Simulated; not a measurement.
# The cost of calculations on C2H6AgClSi

C2H6AgClSi (SMILES CC[SiH+][Ag-][Cl]) has 11 atoms, and is taken here as neutral and with spin multiplicity 1. A run at the r²SCAN-D4/def2-SVP level (125 basis functions) needed 4.8 s, on 2 threads of an Intel Xeon at 2.5 GHz (Skylake/Cascade Lake).

Neighbour distances include: Ag–Cl 2.26 Å, Ag–Si 2.45 Å, Si–C 1.93 Å, C–C 1.53 Å. Single points, computed with an electronic-structure code. Hardware for each run: 2 threads of an Intel Xeon at 2.5 GHz (Skylake/Cascade Lake).
- r²SCAN-D4 (def2-SVP, 125 functions; no search from other starts; core potential): 4.8 s; energy −976.14564 hartree
- HF (STO-3G, 61 functions): 2.0 s; energy −5965.10186 hartree

No cost ratio is given, since the runs differ in settings.

The r²SCAN-D4/def2-SVP run was launched with `dft run input.yaml --threads 2 --pin off --max-ram 4350MiB --events-out events.jsonl --progress --plain --runs-dir runs`.

Times are wall-clock times, each measured once on a shared host, where other jobs can slow it. The program was a development build of December 2026, and later builds may differ in speed. Unless noted, its times include a search for a lower state from other starts. The results hold for the settings shown, and need not be converged.
